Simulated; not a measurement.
# C2H10NSbSi at 3 levels of theory: results, times and hardware

C2H10NSbSi (SMILES CCN[SiH2][SbH2]) has 15 atoms, and is taken here as neutral and with spin multiplicity 1. A run at the CCSD(T)/def2-SVP level (136 basis functions) finished in 42 s, on 2 threads of an Arm Neoverse V2. Every run below took under a minute.

Neighbour distances include: Si–Sb 2.61 Å, Si–N 1.73 Å, C–N 1.45 Å, C–C 1.52 Å. Single points, computed with an electronic-structure code. Settings: core potential. Hardware for each run: 2 threads of an Arm Neoverse V2.
- MP2 (def2-TZVPP, 325 functions; 12 frozen orbitals): 14 s; energy −665.32551 hartree, correlation energy −1.04916 hartree
- CCSD(T) (def2-SVP, 136 functions; 12 frozen orbitals): 42 s; energy −664.79056 hartree, correlation energy −0.77899 hartree

No ratio is drawn from the two times, since the runs differ in settings.

Another geometry was used too. Neighbour distances include: Si–Sb 2.55 Å, Si–N 1.73 Å, C–N 1.44 Å, C–C 1.52 Å. Single point, computed with an electronic-structure code. Settings: def2-SVP (136 functions); no search from other starts; core potential. r²SCAN-D4 took 3.3 s on 2 threads of an Arm Neoverse V2. Result: energy −666.51810 hartree, HOMO–LUMO gap 4.61 eV.

The CCSD(T)/def2-SVP run was launched with `dft run input.yaml --threads 2 --pin off --max-ram 6090MiB --events-out events.jsonl --progress --plain --runs-dir runs`.

Times are wall-clock times, each measured once on a host shared with other jobs, which makes it rough. The program was a development build of December 2026, and later builds may differ in speed. Unless noted, its times include a search for a lower state from other starts. The results hold for the settings shown, and need not be converged.
